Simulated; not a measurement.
C5H7N3Si at 2 levels of theory: results, times and hardware

C5H7N3Si (SMILES Cc1ncn([SiH3])c1C#N) has 16 atoms, and is taken here as neutral and with spin multiplicity 3, which need not be its ground state. A run at the PBE0/def2-SVPD level (240 basis functions) needed 12 s, on 2 threads of an Intel Xeon 6975P-C (Granite Rapids).

Neighbour distances include: Si–N 1.80 Å, C–N 1.18 to 1.40 Å, C–C 1.40 to 1.49 Å, Si–H 1.50 Å. Single point, computed with an electronic-structure code. Settings: def2-SVPD (240 functions); unrestricted. PBE0 took 12 s on 2 threads of an Intel Xeon 6975P-C (Granite Rapids). Result: energy −647.49519 hartree.

Another geometry was used too. Neighbour distances include: Si–N 1.76 Å, C–N 1.15 to 1.38 Å, C–C 1.38 to 1.48 Å, Si–H 1.46 Å. Single point, computed with an electronic-structure code. Settings: def2-SVP (165 functions); unrestricted; no search from other starts. r²SCAN-D4 took 5.1 s on 2 threads of an Intel Xeon 6975P-C (Granite Rapids). Result: energy −647.78028 hartree.

The PBE0/def2-SVPD run was launched with:
    dft run input.yaml --threads 2 --pin off --max-ram 5220MiB --events-out events.jsonl --progress --plain --runs-dir runs

Each time is the wall time of a single run on a host shared with other jobs, which makes it rough. The times of the program are those of a development build of December 2026. Unless noted, its times include a search for a lower state from other starts. The results hold for the settings shown, and need not be converged.
